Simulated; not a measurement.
# The cost of calculations on CH4GaSi

CH4GaSi (SMILES [SiH2+][CH2][Ga]) has 7 atoms, and is taken here with a charge of +1 and with spin multiplicity 1. A run at the CCSD(T)/def2-TZVP level (140 basis functions) needed 13 s, on 1 thread of an Intel Xeon 6975P-C (Granite Rapids). Every run below took under a minute.

Neighbour distances: Ga–C 2.32 Å, Si–C 1.75 Å, Si–H 1.48 Å, C–H 1.10 Å. Single points, run with an electronic-structure code. Each run used 1 thread of an Intel Xeon 6975P-C (Granite Rapids).
- PBE0 (def2-TZVPD, 170 functions; also forces): 4.5 s; energy −2254.16611 hartree, HOMO–LUMO gap 4.52 eV
- CCSD(T) (def2-TZVP, 140 functions; 15 frozen orbitals): 13 s; energy −2252.65236 hartree, correlation energy −0.51241 hartree

No cost ratio is given, since the runs differ in settings.

Another geometry was used too. Neighbour distances: Ga–C 2.44 Å, Si–C 1.81 Å, Si–H 1.46 Å, C–H 1.10 Å. Single point, run with an electronic-structure code. Settings: def2-SVP (84 functions); no search from other starts. r²SCAN-D4 took 1.1 s on 1 thread of an Intel Xeon 6975P-C (Granite Rapids). Result: energy −2254.12982 hartree, HOMO–LUMO gap 3.19 eV.

The CCSD(T)/def2-TZVP run was launched with `dft run input.yaml --threads 1 --pin off --max-ram 2610MiB --events-out events.jsonl --progress --plain --runs-dir runs`.

Each time is the wall time of a single run on a host shared with other jobs, which makes it rough. The program was a development build of December 2026, and later builds may differ in speed. Unless noted, its times include a search for a lower state from other starts. Results belong to these settings; their convergence is not shown here.
